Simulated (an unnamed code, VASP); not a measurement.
The cost of calculations on NbSi22O48

The system is a supercell of composition NbSi22O48 with a charge of −1 per cell. A run at the HSE06 level (71 atoms, 1×1×1 k mesh) took 72 s in the unnamed code, on 8 threads of an Intel Xeon Platinum 8259CL (Cascade Lake), building on an earlier run.

Cell: 71 atoms, edges of 10.042, 10.042 and 11.019 Å, angles of 90°, 90° and 120°, 13.55 Å³ per atom. Single points with forces, computed with the unnamed code. Settings: a 1×1×1 k mesh; no spin polarisation. Hardware for each run: 8 threads of an Intel Xeon Platinum 8259CL (Cascade Lake).

Method  Basis                         Gap (eV)  Largest force (eV/Å)  Wall time  Notes
PBE     PAW (an earlier set), 420 eV  2.70      0.035                 3.3 s      started from an earlier run
r²SCAN  PAW (an earlier set), 500 eV  3.04      0.425                 14 s
HSE06   PAW (an earlier set), 420 eV  4.21      0.949                 72 s       started from an earlier run; also populations and analysis of states

No ratio to PBE is drawn for r²SCAN or HSE06, since the runs differ in settings. From PBE to HSE06 the gap goes from 2.70 to 4.21 eV.

The cell is the same as above. Single points with forces and stress, run with VASP 6.6.1. Settings: a 1×1×1 k mesh; no spin polarisation.

Method  Basis                       Largest force (eV/Å)  Hardware                                              Notes
r²SCAN  PAW (Nb_sv, O, Si), 580 eV  0.399                 1 MPI rank, AMD EPYC (Zen 3)                          also fields on a grid
HSE06   PAW (Nb_sv, O, Si), 520 eV  0.720                 1 × NVIDIA H100 + 4 MPI ranks, AMD EPYC 7R13 (Zen 3)  PRECFOCK = Fast

The HSE06 (unnamed code) run was launched with:
    dft run input.yaml --threads 8 --pin off --max-ram 19783MiB --backend cpu --events-out ev --progress --plain --runs-dir out

Each time is the wall time of a single run on a shared host, where other jobs can slow it. The unnamed code was a development build of December 2026, and later builds may differ in speed. Gaps lie between the cell's highest filled and lowest empty level on the k mesh. The 1×1×1 mesh is coarse, and a denser one would cost more. Results belong to these settings; their convergence is not shown here.
